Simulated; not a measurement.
# Timings for CH2Hf: PBE, CCSDT(Q) and more

CH2Hf has 4 atoms, and is taken here with a charge of +1 and with spin multiplicity 4, which need not be its ground state. A run at the CCSDT(Q)/def2-TZVPP level (115 basis functions) took 46 s, on one NVIDIA H100 GPU and 2 threads of an AMD EPYC 7R13 (Zen 3). Every run below took under five minutes.

Neighbour distances: Hf–C 2.19 Å, C–H 1.10 Å. Single points, run with an electronic-structure code. Settings: unrestricted; core potential.

| Method | Basis | Energy (hartree) | Correlation energy (hartree) | Wall time | Hardware | Notes |
| --- | --- | --- | --- | --- | --- | --- |
| PBE | def2-TZVPP (115 functions) | −86.87599 | – | 16 s | 1 × NVIDIA H100 + 2 threads, AMD EPYC 7R13 (Zen 3) |  |
| r²SCAN | def2-SVP (56 functions) | −86.86170 | – | 90 s | 1 thread, Arm Neoverse V1 | also forces |
| HF | def2-TZVPP (115 functions) | −86.18538 | – | 12 s | 1 thread, AMD EPYC 7R13 (Zen 3) |  |
| B3LYP | def2-TZVPP (115 functions) | −86.93497 | – | 18 s | 1 × NVIDIA H100 + 2 threads, AMD EPYC 7R13 (Zen 3) |  |
| PBE0 | def2-SVP (56 functions) | −86.79969 | – | 20 s | 1 thread, Arm Neoverse V1 | also forces |
| ωB97X-V | def2-TZVPP (115 functions) | −86.86419 | – | 49 s | 1 × NVIDIA H100 + 2 threads, AMD EPYC 7R13 (Zen 3) |  |
| B2PLYP | def2-TZVPP (115 functions) | −86.70723 | – | 23 s | 1 × NVIDIA H100 + 2 threads, AMD EPYC 7R13 (Zen 3) | 5 frozen orbitals |
| MP2 | def2-SVP (56 functions) | −86.27615 | −0.14743 | 4.0 s | 1 thread, Arm Neoverse V1 | 5 frozen orbitals; also forces |
| RPA@PBE | def2-TZVPP (115 functions) | −86.53730 | −0.37829 | 42 s | 1 × NVIDIA H100 + 2 threads, AMD EPYC 7R13 (Zen 3) | 5 frozen orbitals |
| CCSD(T) | def2-TZVPP (115 functions) | −86.39656 | −0.21118 | 50 s | 1 × NVIDIA H100 + 2 threads, AMD EPYC 7R13 (Zen 3) | 5 frozen orbitals; also forces |
| CCSDT(Q) | def2-TZVPP (115 functions) | −86.39788 | −0.21249 | 46 s | 1 × NVIDIA H100 + 2 threads, AMD EPYC 7R13 (Zen 3) | 5 frozen orbitals |

No ratio to PBE/def2-TZVPP is drawn for the higher levels, because of different hardware or settings or searches for a lower state. CCSDT(Q)/def2-TZVPP lies 1.32 millihartree below CCSD(T)/def2-TZVPP. A busy host probably lengthened several of these runs.

The CCSDT(Q)/def2-TZVPP run was launched with `dft run in.yaml --threads 2 --pin off --events-out ev --progress --plain --max-ram 24576MiB --backend cuda --devices 0, --max-vram 18GiB`.

Each time is the wall time of a single run on a shared host, where other jobs can slow it. Other jobs may have used the GPU too. The program was a development build of December 2026, and later builds may differ in speed. Unless noted, its times include a search for a lower state from other starts. Results belong to these settings; their convergence is not shown here.
